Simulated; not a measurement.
# C2H3S2: results and run times by method

C2H3S2 has 7 atoms, and is taken here with a charge of +1 and with spin multiplicity 1. A run at the CCSD(T)/def2-TZVPP level (188 basis functions) finished in 51 s, on 2 threads of an Arm Neoverse V2. Every run below took under a minute.

Neighbour distances: C–S 1.62 to 1.64 Å, C–C 1.43 Å, S–H 1.35 Å, C–H 1.09 Å. Single points, computed with an electronic-structure code. Settings: def2-TZVPP (188 functions). Hardware for each run: 2 threads of an Arm Neoverse V2.

| Method | Energy (hartree) | Correlation energy (hartree) | HOMO–LUMO gap (eV) | Wall time | Notes |
| --- | --- | --- | --- | --- | --- |
| PBE-D4 | −873.67660 | – | – | 2.4 s |  |
| r²SCAN-D4 | −874.00719 | – | – | 5.5 s |  |
| B3LYP-D4 | −874.15430 | – | – | 2.6 s |  |
| PBE0-D4 | −873.73709 | – | 2.35 | 3.0 s |  |
| ωB97M-V | −874.02807 | – | – | 9.0 s |  |
| CCSD(T) | −872.99047 | −0.72246 | – | 51 s | 12 frozen orbitals |

On like hardware and at like settings, r²SCAN-D4 took about 2.3 times as long as PBE-D4, ωB97M-V about 3.8 times and CCSD(T) about 21 times.

The CCSD(T) run was launched with `dft run in.yaml --threads 2 --pin off --events-out ev --progress --plain --max-ram 4352MiB`.

Times are wall-clock times, each measured once on a shared host, where other jobs can slow it. The times of the program are those of a development build of December 2026. Unless noted, its times include a search for a lower state from other starts. Results belong to these settings; their convergence is not shown here.
